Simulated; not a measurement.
# AlSi47C48: results and run times by method

The system is a supercell of composition AlSi47C48 with a charge of +1 per cell. A run at the HSE06 level (96 atoms, 1×1×1 shifted k mesh) finished in 5.1 min, on 8 threads of an Intel Xeon at 2.5 GHz (Skylake/Cascade Lake), building on an earlier run.

Cell: 96 atoms, edges of 10.718, 10.718 and 10.129 Å, angles of 90°, 90° and 120°, 10.50 Å³ per atom. Single points with forces, computed with an electronic-structure code. Settings: no spin polarisation. Hardware for each run: 8 threads of an Intel Xeon at 2.5 GHz (Skylake/Cascade Lake).
- PBE (plane waves to 420 eV with PAW (an earlier set); 2×2×2 shifted mesh; started from an earlier run; also populations and analysis of states): 67 s; gap 0.07 eV, largest force 0.363 eV/Å
- r²SCAN (plane waves to 500 eV with PAW (an earlier set); 1×1×1 shifted mesh): 39 s; gap 0.22 eV, largest force 0.041 eV/Å
- HSE06 (plane waves to 420 eV with PAW (an earlier set); 1×1×1 shifted mesh; started from an earlier run; also populations and analysis of states): 5.1 min; largest force 0.133 eV/Å

No ratio to PBE is drawn for r²SCAN or HSE06, since the runs differ in settings. At one k point in this cell, the results of HSE06 may be off.

The HSE06 run was launched with `dft run input.yaml --threads 8 --pin off --max-ram 19783MiB --backend cpu --events-out ev --progress --plain --runs-dir out`.

Times are wall-clock times, each measured once on a host shared with other jobs, which makes it rough. The program was a development build of December 2026, and later builds may differ in speed. Gaps lie between the cell's highest filled and lowest empty level on the k mesh. The results hold for the settings shown, and need not be converged.
